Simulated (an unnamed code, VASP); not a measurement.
# The cost of calculations on HgSiTe3

The system is a crystal of composition HgSiTe3. A relaxation of cell and atoms at the r²SCAN+rVV10 level (10 atoms, 4×4×4 k mesh) finished in 2.3 min in the unnamed code, on 4 threads of an Arm Neoverse V1.

Starting cell: 10 atoms, space group R-3, edges of 7.843 Å, angles of 52.8°, 28.37 Å³ per atom. Relaxation of cell and atoms, computed with the unnamed code. Settings: plane waves to 500 eV with PAW; a 4×4×4 k mesh; no spin polarisation. r²SCAN+rVV10 took 2.3 min on 4 threads of an Arm Neoverse V1. Result: relaxed volume 29.09 Å³/atom, no gap.

The cell is the same as at the start above. Single point with forces and stress, run with VASP 6.6.1. Settings: plane waves to 500 eV with PAW (Hg, Si, Te); a 4×4×4 k mesh; no spin polarisation; PBEsol. Result: no gap, pressure 0.1 GPa, largest force 0.026 eV/Å.

The r²SCAN+rVV10 run was launched with `dft run input.yaml --threads 4 --pin off --max-ram 4608MiB --backend cpu --events-out ev --progress --plain --runs-dir out`.

Times are wall-clock times, each measured once on a shared host, where other jobs can slow it. The unnamed code was a development build of December 2026, and later builds may differ in speed. Results belong to these settings; their convergence is not shown here.
